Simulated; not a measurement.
# The cost of calculations on Si3H8S

Si3H8S (SMILES [SiH2]=S.[SiH3][SiH3]) has 12 atoms, and is taken here as neutral and with spin multiplicity 1. A run at the r²SCAN-D4/def2-SVP level (112 basis functions) needed 1.1 s, on 2 threads of an Intel Xeon 6975P-C (Granite Rapids). Every run below took under ten seconds.

Neighbour distances: Si–S 1.98 Å, Si–Si 2.31 Å, Si–H 1.45 to 1.48 Å. No bond of normal length joins SiH2S and Si2H6, which come within 2.87 Å. Single points, computed with an electronic-structure code. Each run used 2 threads of an Intel Xeon 6975P-C (Granite Rapids).

| Method | Basis | Energy (hartree) | HOMO–LUMO gap (eV) | Wall time | Notes |
| --- | --- | --- | --- | --- | --- |
| r²SCAN-D4 | def2-SVP (112 functions) | −1270.94117 | 2.95 | 1.1 s | no search from other starts |
| HF | STO-3G (44 functions) | −1254.57740 | – | 0.14 s |  |

No ratio is drawn from the two times, since the runs differ in settings.

The r²SCAN-D4/def2-SVP run was launched with `dft run input.yaml --threads 2 --pin off --max-ram 4350MiB --events-out events.jsonl --progress --plain --runs-dir runs`.

Each time is the wall time of a single run on a host shared with other jobs, which makes it rough. The program was a development build of December 2026, and later builds may differ in speed. Unless noted, its times include a search for a lower state from other starts. The results hold for the settings shown, and need not be converged.
